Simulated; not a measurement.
How long does CCSD(T) take for W3O5?

W3O5 has 8 atoms, and is taken here as neutral and with spin multiplicity 1. A run at the CCSD(T)/def2-SVP level (166 basis functions) needed 4.0 min, on 4 threads of an Arm Neoverse V1, building on an earlier run. Every run below took under five minutes.

Neighbour distances: W–W 2.44 to 2.92 Å, W–O 1.71 to 1.97 Å. Single points, computed with an electronic-structure code. Settings: no search from other starts; core potential; started from an earlier run. Each one ran with 4 threads of an Arm Neoverse V1.

Method     Basis                      Energy (hartree)  Correlation energy (hartree)  HOMO–LUMO gap (eV)  Dipole (D)  Wall time  Notes
LDA        def2-TZVP (275 functions)  −574.93726        –                             0.86                –           2.8 s
PBE-D4     def2-TZVP (275 functions)  −577.64034        –                             0.95                4.16        6.0 s      also forces
B97M-V     def2-TZVP (275 functions)  −577.69518        –                             1.14                –           20 s
r²SCAN-D4  def2-TZVP (275 functions)  −577.77875        –                             1.25                –           10 s
HF         def2-TZVP (275 functions)  −573.70385        –                             8.06                –           6.5 s
PBE0-D4    def2-TZVP (275 functions)  −577.38308        –                             2.65                –           8.0 s
MP2        def2-TZVP (275 functions)  −576.24425        −2.54040                      –                   –           14 s       5 frozen orbitals
CCSD(T)    def2-SVP (166 functions)   −575.21598        −2.06862                      –                   –           4.0 min    5 frozen orbitals

No ratio to PBE-D4/def2-TZVP is drawn for the higher levels, since the runs differ in settings. The T1 diagnostic reaches 0.046, so coupled cluster is less dependable here than usual.

The CCSD(T)/def2-SVP run was launched with:
    dft run in.yaml --threads 4 --pin off --events-out ev --progress --plain --max-ram 4787MiB

Each time is the wall time of a single run on a shared host, where other jobs can slow it. The program was a development build of December 2026, and later builds may differ in speed. The results hold for the settings shown, and need not be converged.
